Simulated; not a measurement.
# The cost of calculations on C4H8GeOS

C4H8GeOS has 15 atoms, and is taken here as neutral and with spin multiplicity 1. A run at the CCSD(T)/def2-SVP level (160 basis functions) finished in 61 s, on 4 threads of an Arm Neoverse V1.

Neighbour distances include: Ge–S 2.22 Å, Ge–C 1.99 to 2.41 Å, C–O 1.20 Å, C–C 1.51 to 1.53 Å. Single points, computed with an electronic-structure code. Each one ran with 4 threads of an Arm Neoverse V1.
- MP2 (def2-TZVPP, 357 functions; 19 frozen orbitals): 13 s; energy −2705.32305 hartree, correlation energy −1.32710 hartree
- CCSD(T) (def2-SVP, 160 functions; 19 frozen orbitals): 61 s; energy −2704.50969 hartree, correlation energy −1.17984 hartree

No cost ratio is given, since the runs differ in settings.

The CCSD(T)/def2-SVP run was launched with `dft run input.yaml --threads 4 --pin off --max-ram 7830MiB --events-out events.jsonl --progress --plain --runs-dir runs`.

Times are wall-clock times, each measured once on a shared host, where other jobs can slow it. The program was a development build of December 2026, and later builds may differ in speed. Unless noted, its times include a search for a lower state from other starts. Results belong to these settings; their convergence is not shown here.
